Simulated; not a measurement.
# The cost of calculations on La8Ga3Al5O24

The system is a periodic cell of composition La8Ga3Al5O24. A run at the r²SCAN level (40 atoms, 1×1×1 shifted k mesh) needed 15 s, on 7 threads of an Arm Neoverse V2. Every run below took under a minute.

Starting cell: 40 atoms, space group P1, edges of 7.614 Å, angles of 90°, 11.04 Å³ per atom. Relaxation of the atoms and part of the cell, run with an electronic-structure code. Further output: populations. Settings: plane waves to 420 eV with PAW; a 1×1×1 shifted k mesh; no spin polarisation; symmetry off. PBEsol took 50 s on 7 threads of an Arm Neoverse V2. Result: relaxed volume 11.13 Å³/atom, gap 4.67 eV.

Another cell: 40 atoms, edges of 7.636 Å, angles of 90°, 11.13 Å³ per atom. Single point with forces, populations and analysis of states, run with an electronic-structure code. Settings: plane waves to 500 eV with PAW; a 1×1×1 shifted k mesh; no spin polarisation; symmetry off. r²SCAN took 15 s on 7 threads of an Arm Neoverse V2. Result: gap 5.30 eV, largest force 0.133 eV/Å.

The r²SCAN run was launched with `dft run in.yaml --threads 7 --pin off --max-ram 13300MiB --runs-dir r --events-out ev --progress --plain`.

Each time is the wall time of a single run on a host shared with other jobs, which makes it rough. The times of the program are those of a development build of December 2026. Gaps are read on the k mesh, which can miss the band edges. The 1×1×1 mesh is coarse, and a denser one would cost more. Results belong to these settings; their convergence is not shown here.
